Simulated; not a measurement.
# How long does CCSD(T) take for C2H3NS?

C2H3NS has 7 atoms, and is taken here as neutral and with spin multiplicity 1. A run at the CCSD(T)/def2-TZVPP level (177 basis functions) needed 18 s, on 2 threads of an Arm Neoverse V2. Every run below took under a minute.

Neighbour distances: N–S 1.47 Å, C–S 1.50 Å, C–C 1.46 Å, C–H 1.09 Å. Single points, run with an electronic-structure code. Settings: def2-TZVPP (177 functions). Hardware for each run: 2 threads of an Arm Neoverse V2.
- PBE-D4: 1.6 s; energy −530.51561 hartree
- r²SCAN-D4: 3.2 s; energy −530.73511 hartree
- B3LYP-D4: 2.2 s; energy −530.85319 hartree
- PBE0-D4: 2.3 s; energy −530.53138 hartree, HOMO–LUMO gap 4.45 eV
- ωB97M-V: 7.5 s; energy −530.73945 hartree
- CCSD(T) (8 frozen orbitals): 18 s; energy −530.07832 hartree, correlation energy −0.80178 hartree

At the same numerical settings on the same kind of machine, r²SCAN-D4 took about 2.0 times as long as PBE-D4, ωB97M-V about 4.7 times and CCSD(T) about 11 times.

The CCSD(T) run was launched with `dft run in.yaml --threads 2 --pin off --events-out ev --progress --plain --max-ram 4352MiB`.

Each time is the wall time of a single run on a shared host, where other jobs can slow it. The program was a development build of December 2026, and later builds may differ in speed. Unless noted, its times include a search for a lower state from other starts. The results hold for the settings shown, and need not be converged.
